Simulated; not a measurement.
BPH5Cl: results and run times by method

BPH5Cl has 8 atoms, and is taken here as neutral and with spin multiplicity 1. A geometry optimisation at the PBE0/6-31G* level (63 basis functions) took 17 s, on 1 thread of an Arm Neoverse V2. Every run below took under a minute.

Neighbour distances at the start: B–Cl 1.82 Å, P–H 1.42 Å, B–H 1.19 Å. No bond of normal length joins BH2Cl and PH3, which come within 2.34 Å. Geometry optimisation, computed with an electronic-structure code. Settings: 6-31G* (63 functions). PBE0 took 17 s on 1 thread of an Arm Neoverse V2. Result: energy −829.03866 hartree, dipole 1.04 D.

Neighbour distances at the start: B–Cl 1.76 Å, P–H 1.44 Å, B–H 1.20 to 1.21 Å. No bond of normal length joins BH2Cl and PH3, which come within 1.87 Å. Geometry optimisation, computed with an electronic-structure code. Settings: def2-SVP (75 functions). PBE-D4 took 22 s on 1 thread of an Arm Neoverse V2. Result: energy −828.72781 hartree, dipole 0.48 D.

The PBE0/6-31G* run was launched with:
    dft run input.yaml --threads 1 --pin off --max-ram 2048MiB --backend cpu --events-out ev --progress --plain --runs-dir out

Each time is the wall time of a single run on a shared host, where other jobs can slow it. The times of the program are those of a development build of December 2026. Unless noted, its times include a search for a lower state from other starts. Results belong to these settings; their convergence is not shown here.
